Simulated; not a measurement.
# SnH3SeS at 2 levels of theory: results, times and hardware

SnH3SeS (SMILES [SeH2+][S]#[SnH]) has 6 atoms, and is taken here with a charge of +1 and with spin multiplicity 1. A run at the r²SCAN-D4/def2-SVP level (91 basis functions) took 2.0 s, on 2 threads of an Arm Neoverse V1. Every run below took under ten seconds.

Neighbour distances: Sn–S 2.53 Å, Se–S 2.20 Å, Sn–H 1.89 Å, Se–H 1.47 Å. Single points, run with an electronic-structure code. Each run used 2 threads of an Arm Neoverse V1.

| Method | Basis | Energy (hartree) | Wall time | Notes |
| --- | --- | --- | --- | --- |
| r²SCAN-D4 | def2-SVP (91 functions) | −3015.19284 | 2.0 s | no search from other starts; core potential |
| HF | STO-3G (57 functions) | −8731.54313 | 0.54 s |  |

No ratio is drawn from the two times, since the runs differ in settings.

The r²SCAN-D4/def2-SVP run was launched with `dft run input.yaml --threads 2 --pin off --max-ram 4350MiB --events-out events.jsonl --progress --plain --runs-dir runs`.

Times are wall-clock times, each measured once on a host shared with other jobs, which makes it rough. The times of the program are those of a development build of December 2026. Unless noted, its times include a search for a lower state from other starts. The results hold for the settings shown, and need not be converged.
